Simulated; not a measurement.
# What HF and r²SCAN cost for LiSiH2O

LiSiH2O has 5 atoms, and is taken here with a charge of +1 and with spin multiplicity 1. A run at the r²SCAN-D4/def2-SVP level (51 basis functions) took 3.3 s, on 1 thread of an AMD EPYC (Zen 3). Every run below took under ten seconds.

Neighbour distances include: Si–O 1.65 Å, Li–Si 2.54 Å, Li–O 1.94 Å, Si–H 1.49 Å. Single points, computed with an electronic-structure code. Each one ran with 1 thread of an AMD EPYC (Zen 3).
- r²SCAN-D4 (def2-SVP, 51 functions; no search from other starts): 3.3 s; energy −373.00338 hartree
- HF (STO-3G, 21 functions): 0.64 s; energy −367.84086 hartree

No ratio is drawn from the two times, since the runs differ in settings.

The r²SCAN-D4/def2-SVP run was launched with `dft run input.yaml --threads 1 --pin off --max-ram 2610MiB --events-out events.jsonl --progress --plain --runs-dir runs`.

Each time is the wall time of a single run on a shared host, where other jobs can slow it. The program was a development build of December 2026, and later builds may differ in speed. Unless noted, its times include a search for a lower state from other starts. Results belong to these settings; their convergence is not shown here.
